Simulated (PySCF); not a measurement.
What PBE and PBE0 cost for C6H7F3Si

C6H7F3Si (SMILES C[SiH]1C=CC(C(F)(F)F)=C1) has 17 atoms, and is taken here as neutral and with spin multiplicity 1. An NMR calculation at the PBE0/pcSseg-1 level (212 basis functions) took 45 s in PySCF, on 1 thread of an Arm Neoverse V2. Every run below took under a minute.

Neighbour distances include: Si–C 1.87 to 1.88 Å, C–F 1.33 to 1.34 Å, C–C 1.35 to 1.50 Å, Si–H 1.50 Å. NMR calculations, run with PySCF 2.14.0 (with in-house routines). Settings: pcSseg-1 (212 functions); density fitting. Each run used 1 thread of an Arm Neoverse V2.

Method  Mean C shielding (ppm)  Mean H shielding (ppm)  HOMO–LUMO gap (eV)  Wall time  Notes
PBE     62.3                    27.43                   3.38                47 s
PBE0    66.0                    27.41                   5.30                45 s       continuum solvent, cyclohexane

No cost ratio is given, since the runs differ in settings.

Times are wall-clock times, each measured once on a shared host, where other jobs can slow it. The results hold for the settings shown, and need not be converged.
